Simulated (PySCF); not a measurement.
# How long does B3LYP take for C16H14FNO?

C16H14FNO (SMILES FCC1(c2ccccc2)CC(c2ccccc2)=NO1) has 33 atoms, and is taken here as neutral and with spin multiplicity 1. An NMR calculation at the B3LYP/pcSseg-1 level (393 basis functions) finished in 5.7 min in PySCF, on 1 thread of an AMD EPYC 9R14 (Zen 4).

Neighbour distances include: C–F 1.37 Å, N–O 1.36 Å, C–O 1.45 Å, C–N 1.28 Å. NMR calculations, computed with PySCF 2.14.0 (with in-house routines). Settings: pcSseg-1 (393 functions); density fitting. Hardware for each run: 1 thread of an AMD EPYC 9R14 (Zen 4).

| Method | Mean C shielding (ppm) | Mean H shielding (ppm) | HOMO–LUMO gap (eV) | Wall time | Notes |
| --- | --- | --- | --- | --- | --- |
| PBE | 58.7 | 24.90 | 3.37 | 9.3 min |  |
| B3LYP | 55.6 | 25.12 | 4.91 | 5.7 min |  |
| PBE0 | 61.5 | 24.91 | 5.30 | 11 min | also fields on a grid |

No ratio to PBE is drawn for B3LYP or PBE0, because of different settings or possibly different loads on the hosts. A busy host probably lengthened the runs of PBE, B3LYP and PBE0.

Each time is the wall time of a single run on a shared host, where other jobs can slow it. The results hold for the settings shown, and need not be converged.
